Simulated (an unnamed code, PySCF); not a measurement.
# C2H6OSi at 13 levels of theory: results, times and hardware

C2H6OSi (SMILES C[SiH2]C=O) has 10 atoms, and is taken here as neutral and with spin multiplicity 1. A run at the CCSD(T)/def2-TZVPP level (219 basis functions) finished in 1.8 min in the unnamed code, on 2 threads of an Arm Neoverse V2.

Neighbour distances: Si–C 1.86 to 1.93 Å, C–O 1.21 Å, Si–H 1.49 Å, C–H 1.09 to 1.12 Å. Single points, run with the unnamed code. Each run used 2 threads of an Arm Neoverse V2.

| Method | Basis | Energy (hartree) | Correlation energy (hartree) | HOMO–LUMO gap (eV) | Dipole (D) | Wall time | Notes |
| --- | --- | --- | --- | --- | --- | --- | --- |
| BLYP-D4 | def2-TZVPP (219 functions) | −444.55223 | – | 2.92 | – | 2.4 s |  |
| revPBE-D4 | def2-TZVPP (219 functions) | −444.50629 | – | 2.89 | – | 2.5 s |  |
| B97M-V | def2-TZVPP (219 functions) | −444.49593 | – | 3.54 | – | 13 s |  |
| r²SCAN-D4 | def2-TZVPP (219 functions) | −444.47850 | – | 3.31 | 1.84 | 6.0 s | also forces |
| CAM-B3LYP-D4 | def2-TZVPP (219 functions) | −444.53309 | – | 8.16 | – | 3.9 s |  |
| HSE06-D4 | def2-TZVPP (219 functions) | −444.27810 | – | 4.69 | – | 3.7 s |  |
| PBE0-D4 | def2-TZVPP (219 functions) | −444.29343 | – | 5.49 | – | 3.4 s |  |
| PBE-QIDH | def2-TZVPP (219 functions) | −444.17907 | – | – | – | 7.0 s | 8 frozen orbitals |
| MP2 | def2-QZVPP (421 functions) | −443.83746 | −0.73806 | – | – | 27 s | 8 frozen orbitals |
| RPA@PBE | def2-TZVPP (219 functions) | −444.19247 | −1.16007 | – | – | 6.5 s | 8 frozen orbitals |
| CCSD(T) | def2-TZVPP (219 functions) | −443.84082 | −0.75769 | – | – | 1.8 min | 8 frozen orbitals |

On like hardware and at like settings, PBE-QIDH/def2-TZVPP took about 3.0 times as long as BLYP-D4/def2-TZVPP, RPA@PBE/def2-TZVPP about 2.8 times and CCSD(T)/def2-TZVPP about 45 times. No ratio to BLYP-D4/def2-TZVPP is drawn for r²SCAN-D4/def2-TZVPP or MP2/def2-QZVPP, since the runs differ in settings.

Another geometry was used too. Neighbour distances: Si–C 1.87 to 1.93 Å, C–O 1.21 Å, Si–H 1.50 Å, C–H 1.10 to 1.13 Å. NMR calculations, computed with PySCF 2.14.0 (with in-house routines). Settings: pcSseg-2 (235 functions); density fitting. Hardware for each run: 1 thread of an Arm Neoverse V1.

| Method | Mean C shielding (ppm) | Mean H shielding (ppm) | HOMO–LUMO gap (eV) |
| --- | --- | --- | --- |
| PBE | 58.9 | 27.47 | 2.86 |
| PBE0 | 63.1 | 27.62 | 5.48 |

The CCSD(T)/def2-TZVPP run was launched with `dft run in.yaml --threads 2 --pin off --events-out ev --progress --plain --max-ram 4352MiB`.

Times are wall-clock times, each measured once on a host shared with other jobs, which makes it rough. The unnamed code was a development build of December 2026, and later builds may differ in speed. Unless noted, its times include a search for a lower state from other starts. Results belong to these settings; their convergence is not shown here.
